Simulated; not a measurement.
# BNH5O: results and run times by method

BNH5O has 8 atoms, and is taken here as neutral and with spin multiplicity 2. A geometry optimisation at the PBE0-D4/def2-SVP level (67 basis functions) took 23 s, on 2 threads of an Arm Neoverse V1.

Neighbour distances at the start include: B–O 1.36 Å, B–N 1.39 Å, O–H 0.96 Å, N–H 1.01 to 1.02 Å. No bond of normal length joins BNH3O and H2, which come within 2.39 Å. Geometry optimisation, computed with an electronic-structure code. Settings: def2-SVP (67 functions); unrestricted. PBE0-D4 took 23 s on 2 threads of an Arm Neoverse V1. Result: energy −157.52218 hartree, dipole 0.46 D.

Neighbour distances at the start include: B–O 1.35 Å, B–N 1.39 Å, O–H 0.94 Å, N–H 1.00 Å. No bond of normal length joins BNH3O and H2, which come within 2.40 Å. Geometry optimisation, run with an electronic-structure code. Settings: def2-SVP (67 functions); unrestricted. HF took 18 s on 1 thread of an Arm Neoverse V2. Result: energy −156.79188 hartree, dipole 0.45 D.

The PBE0-D4 run was launched with `dft run input.yaml --threads 2 --pin off --max-ram 3072MiB --backend cpu --events-out ev --progress --plain --runs-dir out`.

Each time is the wall time of a single run on a host shared with other jobs, which makes it rough. The program was a development build of December 2026, and later builds may differ in speed. Unless noted, its times include a search for a lower state from other starts. The results hold for the settings shown, and need not be converged.
